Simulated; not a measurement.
# Timings for CdSiN2: PBE, HSE06 and more

The system is a crystal of composition CdSiN2. A run at the HSE06 level (4 atoms, 6×6×6 k mesh) needed 2.1 min, on 2 threads of an Arm Neoverse V2. Every run below took under five minutes.

Cell: 4 atoms, space group R3m, edges of 6.003 Å, angles of 30.2°, 12.13 Å³ per atom. Single points with forces and stress, run with an electronic-structure code. Settings: no spin polarisation.

| Method | Basis | k mesh | Gap (eV) | Pressure (GPa) | Largest force (eV/Å) | Wall time | Hardware | Notes |
| --- | --- | --- | --- | --- | --- | --- | --- | --- |
| PBE | PAW, 420 eV | 10×10×10 | none | 4.6 | 0.379 | 7.9 s | 2 threads, Arm Neoverse V2 | also bands on a path and fields on a grid |
| r²SCAN | PAW, 500 eV | 6×6×6 | none | 0.0 | 0.013 | 2.9 s | 4 threads, Arm Neoverse V1 |  |
| HSE06 | PAW, 420 eV | 6×6×6 | 0.63 | −1.3 | 0.218 | 2.1 min | 2 threads, Arm Neoverse V2 | also bands on a path |
| PBE0 | PAW, 420 eV | 6×6×6 | 1.32 | −1.5 | 0.219 | 2.3 min | 2 threads, Arm Neoverse V1 | also bands on a path |

No ratio to PBE is drawn for r²SCAN, HSE06 or PBE0, since the runs differ in hardware or settings.

The starting cell is the same as above. Relaxation of cell and atoms, run with an electronic-structure code. Settings: plane waves to 420 eV with PAW; a 6×6×6 k mesh; no spin polarisation. HSE06 took 4.3 min on 2 threads of an Arm Neoverse V1. Result: relaxed volume 12.07 Å³/atom, gap 0.71 eV.

Starting cell: 4 atoms, space group R3m, edges of 6.040 Å, angles of 30.4°, 12.48 Å³ per atom. Relaxations of cell and atoms, run with an electronic-structure code. Settings: an 8×8×8 k mesh; no spin polarisation. Each one ran with 2 threads of an Arm Neoverse V1.

| Method | Basis | Relaxed volume (Å³/atom) | Gap (eV) | Wall time |
| --- | --- | --- | --- | --- |
| PBEsol | PAW, 420 eV | 12.05 | none | 20 s |
| r²SCAN | PAW, 500 eV | 12.13 | none | 33 s |

No ratio is drawn from the two times, since the runs differ in settings.

The HSE06 (single point) run was launched with `dft run input.yaml --threads 2 --pin off --max-ram 2211MiB --backend cpu --events-out ev --progress --plain --runs-dir out`.

Times are wall-clock times, each measured once on a shared host, where other jobs can slow it. The program was a development build of December 2026, and later builds may differ in speed. Gaps are read on the k mesh, which can miss the band edges. Results belong to these settings; their convergence is not shown here.
